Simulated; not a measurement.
# Sn5Cl4: results and run times by method

Sn5Cl4 has 9 atoms, and is taken here as neutral and with spin multiplicity 1. A run at the PBE0-D4/def2-TZVP level (398 basis functions) took 19 s, on 4 threads of an Intel Xeon 6975P-C (Granite Rapids). Every run below took under a minute.

Neighbour distances: Sn–Sn 2.91 to 3.09 Å, Sn–Cl 2.56 to 2.96 Å. Single points, run with an electronic-structure code. Settings: def2-TZVP (398 functions); no search from other starts; core potential. Each one ran with 4 threads of an Intel Xeon 6975P-C (Granite Rapids).
- PBE-D4 (started from an earlier run): 5.5 s; energy −2912.01774 hartree, HOMO–LUMO gap 1.14 eV
- r²SCAN-D4 (started from an earlier run): 12 s; energy −2913.01711 hartree, HOMO–LUMO gap 1.27 eV
- PBE0-D4: 19 s; energy −2912.17318 hartree, HOMO–LUMO gap 2.23 eV

No ratio to PBE-D4 is drawn for r²SCAN-D4 or PBE0-D4, because of different settings or a start from an earlier run.

The PBE0-D4 run was launched with `dft run in.yaml --threads 4 --pin off --events-out ev --progress --plain --max-ram 6963MiB`.

Times are wall-clock times, each measured once on a shared host, where other jobs can slow it. The times of the program are those of a development build of December 2026. The results hold for the settings shown, and need not be converged.
